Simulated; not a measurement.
# How long does r²SCAN take for LiSr8Ti7O24?

The system is a supercell of composition LiSr8Ti7O24. A run at the r²SCAN level (40 atoms, 1×1×1 shifted k mesh) finished in 4.6 s, on one NVIDIA GB200 GPU and 8 threads of an Arm Neoverse V2. Every run below took under a minute.

Cell: 40 atoms, edges of 7.783 Å, angles of 90°, 11.79 Å³ per atom. Single point with forces, populations and analysis of states, computed with an electronic-structure code. Settings: plane waves to 500 eV with PAW; a 1×1×1 shifted k mesh; spin-polarised; symmetry off. r²SCAN took 4.6 s on one NVIDIA GB200 GPU and 8 threads of an Arm Neoverse V2. Result: gap 0.23 eV, largest force 0.286 eV/Å, net moment 3.00 μB.

Starting cell: 40 atoms, edges of 7.783 Å, angles of 90°, 11.79 Å³ per atom. Its atoms' positions may differ from those above. Relaxation of the atoms, run with an electronic-structure code. Further output: populations. Settings: plane waves to 420 eV with PAW; a 1×1×1 shifted k mesh; spin-polarised; symmetry off. PBEsol took 19 s on one NVIDIA GB200 GPU and 8 threads of an Arm Neoverse V2. Result: gap 0.17 eV, net moment 3.00 μB.

The r²SCAN run was launched with `dft run in.yaml --threads 8 --pin off --max-ram 118750MiB --runs-dir r --events-out ev --progress --plain --backend cuda --devices 0, --max-vram 170GiB`.

Times are wall-clock times, each measured once on a shared host, where other jobs can slow it. Other jobs may have used the GPU too. The times of the program are those of a development build of December 2026. With spin, its times can include a search for a lower state. Gaps lie between the cell's highest filled and lowest empty level on the k mesh. The 1×1×1 mesh is coarse, and a denser one would cost more. The results hold for the settings shown, and need not be converged.
